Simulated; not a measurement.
# Timings for GaSiNHO: HF and r²SCAN

GaSiNHO (SMILES [N]1[SiH]2[O][Ga]12) has 5 atoms, and is taken here as neutral and with spin multiplicity 2. A run at the r²SCAN-D4/def2-SVP level (83 basis functions) took 2.4 s, on 1 thread of an Intel Xeon 6975P-C (Granite Rapids). Every run below took under ten seconds.

Neighbour distances include: Ga–Si 2.62 Å, Ga–O 2.20 Å, Ga–N 2.06 Å, Si–O 1.57 Å. Single points, run with an electronic-structure code. Settings: unrestricted. Hardware for each run: 1 thread of an Intel Xeon 6975P-C (Granite Rapids).
- r²SCAN-D4 (def2-SVP, 83 functions; no search from other starts): 2.4 s; energy −2344.36260 hartree
- HF (STO-3G, 38 functions): 4.5 s; energy −2314.70813 hartree

No ratio is drawn from the two times, since the runs differ in settings. ⟨S²⟩ of the unrestricted determinant reaches 2.19, against 0.75 for a pure spin state.

The r²SCAN-D4/def2-SVP run was launched with `dft run input.yaml --threads 1 --pin off --max-ram 2610MiB --events-out events.jsonl --progress --plain --runs-dir runs`.

Each time is the wall time of a single run on a host shared with other jobs, which makes it rough. The times of the program are those of a development build of December 2026. Unless noted, its times include a search for a lower state from other starts. Results belong to these settings; their convergence is not shown here.
